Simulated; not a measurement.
# How long does r²SCAN take for GaGeNH3?

GaGeNH3 has 6 atoms, and is taken here as neutral and with spin multiplicity 2. A run at the r²SCAN-D4/def2-SVP level (93 basis functions) finished in 3.3 s, on 1 thread of an Intel Xeon 6975P-C (Granite Rapids). Every run below took under ten seconds.

Neighbour distances: Ge–N 1.79 Å, Ga–N 2.00 Å, Ge–H 1.66 Å, N–H 1.02 Å. No bond of normal length joins GaGeNH2 and H, which come within 1.94 Å. Single points, computed with an electronic-structure code. Settings: unrestricted. Hardware for each run: 1 thread of an Intel Xeon 6975P-C (Granite Rapids).

| Method | Basis | Energy (hartree) | Wall time | Notes |
| --- | --- | --- | --- | --- |
| r²SCAN-D4 | def2-SVP (93 functions) | −4057.75923 | 3.3 s | no search from other starts |
| HF | STO-3G (44 functions) | −4008.14740 | 6.9 s |  |

No cost ratio is given, since the runs differ in settings.

The r²SCAN-D4/def2-SVP run was launched with `dft run input.yaml --threads 1 --pin off --max-ram 2610MiB --events-out events.jsonl --progress --plain --runs-dir runs`.

Times are wall-clock times, each measured once on a shared host, where other jobs can slow it. The times of the program are those of a development build of December 2026. Unless noted, its times include a search for a lower state from other starts. Results belong to these settings; their convergence is not shown here.
